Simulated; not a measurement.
# The cost of calculations on C4H8OSeSi

C4H8OSeSi has 15 atoms, and is taken here as neutral and with spin multiplicity 1. A run at the r²SCAN-D4/def2-SVP level (160 basis functions) took 2.4 s, on 4 threads of an Arm Neoverse V1. Every run below took under ten seconds.

Neighbour distances include: Si–Se 2.26 Å, C–Se 1.96 Å, Si–O 1.66 Å, Si–C 1.89 to 2.33 Å. Single points, run with an electronic-structure code. Hardware for each run: 4 threads of an Arm Neoverse V1.

| Method | Basis | Energy (hartree) | Wall time | Notes |
| --- | --- | --- | --- | --- |
| r²SCAN-D4 | def2-SVP (160 functions) | −2922.79747 | 2.4 s | no search from other starts |
| HF | STO-3G (60 functions) | −2887.29047 | 0.30 s |  |

No ratio is drawn from the two times, since the runs differ in settings.

The r²SCAN-D4/def2-SVP run was launched with `dft run input.yaml --threads 4 --pin off --max-ram 7830MiB --events-out events.jsonl --progress --plain --runs-dir runs`.

Each time is the wall time of a single run on a shared host, where other jobs can slow it. The program was a development build of December 2026, and later builds may differ in speed. Unless noted, its times include a search for a lower state from other starts. Results belong to these settings; their convergence is not shown here.
